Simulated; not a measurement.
# What r²SCAN and HSE06 cost for Ca8Mg8O16

The system is an interface cell of composition Ca8Mg8O16. A run at the HSE06 level (32 atoms, 4×4×1 k mesh) finished in 25 s, on one NVIDIA H100 GPU and 4 threads of an AMD EPYC 7R13 (Zen 3). Every run below took under a minute.

Cell: 32 atoms, edges of 3.371, 3.371 and 34.945 Å, angles of 90°. Single points with forces, populations and analysis of states, run with an electronic-structure code. Settings: a 4×4×1 k mesh; no spin polarisation. Hardware for each run: one NVIDIA H100 GPU and 4 threads of an AMD EPYC 7R13 (Zen 3).

| Method | Basis | Gap (eV) | Largest force (eV/Å) | Wall time | Notes |
| --- | --- | --- | --- | --- | --- |
| r²SCAN | PAW, 500 eV | 3.88 | 0.139 | 3.4 s |  |
| HSE06 | PAW, 420 eV | 4.70 | 0.131 | 25 s | also fields on a grid |

No ratio is drawn from the two times, since the runs differ in settings.

The HSE06 run was launched with `dft run in.yaml --threads 4 --pin off --max-ram 42750MiB --runs-dir r --events-out ev --progress --plain --backend cuda --devices 0, --max-vram 37GiB`.

Times are wall-clock times, each measured once on a host shared with other jobs, which makes it rough. Other jobs may have used the GPU too. The times of the program are those of a development build of December 2026. Gaps lie between the cell's highest filled and lowest empty level on the k mesh. The results hold for the settings shown, and need not be converged.
